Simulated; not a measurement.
# La8Al8HO24: results and run times by method

The system is a supercell of composition La8Al8HO24. A run at the HSE06 level (41 atoms, 1×1×1 shifted k mesh) needed 2.6 min, on 8 threads of an Arm Neoverse V2, building on an earlier run. Every run below took under five minutes.

Cell: 41 atoms, edges of 5.395, 10.789 and 10.789 Å, angles of 60.2°, 10.88 Å³ per atom. Single points with forces, computed with an electronic-structure code. Settings: a 1×1×1 shifted k mesh; spin-polarised; total moment held. Each one ran with 8 threads of an Arm Neoverse V2.
- LDA (plane waves to 420 eV with PAW (an earlier set)): 11 s; gap 0.22 eV, largest force 0.209 eV/Å, net moment 1.00 μB
- PBE (plane waves to 550 eV with PAW (an earlier set)): 16 s; gap 0.40 eV, largest force 0.026 eV/Å, net moment 1.00 μB
- r²SCAN (plane waves to 500 eV with PAW (an earlier set)): 22 s; gap 0.59 eV, largest force 0.223 eV/Å, net moment 1.00 μB
- HSE06 (plane waves to 420 eV with PAW (an earlier set); started from an earlier run; also populations, field gradients and analysis of states): 2.6 min; gap 1.00 eV, largest force 0.246 eV/Å, net moment 1.00 μB

No ratio to PBE is drawn for r²SCAN or HSE06, since the runs differ in settings. From LDA to HSE06 the gap goes from 0.22 to 1.00 eV. At one k point in this cell, the results of HSE06 may be off.

The HSE06 run was launched with `dft run input.yaml --threads 8 --pin off --max-ram 18841MiB --backend cpu --events-out ev --progress --plain --runs-dir out`.

Each time is the wall time of a single run on a shared host, where other jobs can slow it. The program was a development build of December 2026, and later builds may differ in speed. With spin, its times can include a search for a lower state. Gaps lie between the cell's highest filled and lowest empty level on the k mesh. The 1×1×1 mesh is coarse, and a denser one would cost more. Results belong to these settings; their convergence is not shown here.
